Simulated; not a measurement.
# What wPBEh and RPA@PBE cost for C2H8FNSi

C2H8FNSi has 13 atoms, and is taken here with a charge of −1 and with spin multiplicity 2. A run at the RPA@PBE/6-31G level (65 basis functions) finished in 2.7 s, on 4 threads of an Arm Neoverse V1. Every run below took under a minute.

Neighbour distances include: Si–N 1.73 Å, C–F 1.41 Å, C–N 1.41 Å, C–C 1.51 Å. Single points, computed with an electronic-structure code. Settings: unrestricted. Each one ran with 4 threads of an Arm Neoverse V1.

| Method | Basis | Energy (hartree) | Correlation energy (hartree) | Wall time | Notes |
| --- | --- | --- | --- | --- | --- |
| wPBEh | def2-TZVPP (278 functions) | −524.83124 | – | 59 s | also forces |
| RPA@PBE | 6-31G (65 functions) | −523.68700 | −0.78236 | 2.7 s | 9 frozen orbitals |

No ratio is drawn from the two times, since the runs differ in settings.

The RPA@PBE/6-31G run was launched with `dft run in.yaml --threads 4 --pin off --events-out ev --progress --plain --max-ram 10444MiB`.

Each time is the wall time of a single run on a host shared with other jobs, which makes it rough. The program was a development build of December 2026, and later builds may differ in speed. Unless noted, its times include a search for a lower state from other starts. The results hold for the settings shown, and need not be converged.
